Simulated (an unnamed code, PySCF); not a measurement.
# How long does CCSD(T) take for C4H8N2Si?

C4H8N2Si (SMILES Nc1ccn([SiH3])c1) has 15 atoms, and is taken here as neutral and with spin multiplicity 1. A run at the CCSD(T)/def2-SVP level (142 basis functions) needed 20 s in the unnamed code, on 2 threads of an Intel Xeon 6975P-C (Granite Rapids).

Neighbour distances include: Si–N 1.76 Å, C–N 1.37 to 1.39 Å, C–C 1.37 to 1.43 Å, Si–H 1.49 Å. Single points, run with the unnamed code. Hardware for each run: 2 threads of an Intel Xeon 6975P-C (Granite Rapids).

| Method | Basis | Energy (hartree) | Correlation energy (hartree) | Wall time | Notes |
| --- | --- | --- | --- | --- | --- |
| MP2 | def2-TZVPP (340 functions) | −555.24616 | −1.17871 | 12 s | 11 frozen orbitals |
| CCSD(T) | def2-SVP (142 functions) | −554.71930 | −1.05179 | 20 s | 11 frozen orbitals |

No cost ratio is given, since the runs differ in settings.

Another geometry was used too. Neighbour distances include: Si–N 1.74 Å, C–N 1.37 to 1.39 Å, C–C 1.36 to 1.42 Å, Si–H 1.46 to 1.47 Å. NMR calculation, run with PySCF 2.14.0 (with in-house routines). Settings: IGLO-II (215 functions); density fitting; PBE0. Result: mean C shielding 68.2 ppm, mean H shielding 27.13 ppm, HOMO–LUMO gap 5.87 eV.

Neighbour distances include: Si–N 1.74 Å, C–N 1.37 to 1.39 Å, C–C 1.36 to 1.42 Å, Si–H 1.46 to 1.47 Å. Single point, computed with the unnamed code. Settings: def2-SVP (142 functions); no search from other starts. r²SCAN-D4 took 2.2 s on 2 threads of an Intel Xeon 6975P-C (Granite Rapids). Result: energy −555.76532 hartree, HOMO–LUMO gap 4.45 eV.

The CCSD(T)/def2-SVP run was launched with `dft run input.yaml --threads 2 --pin off --max-ram 5220MiB --events-out events.jsonl --progress --plain --runs-dir runs`.

Each time is the wall time of a single run on a shared host, where other jobs can slow it. The unnamed code was a development build of December 2026, and later builds may differ in speed. Unless noted, its times include a search for a lower state from other starts. The results hold for the settings shown, and need not be converged.
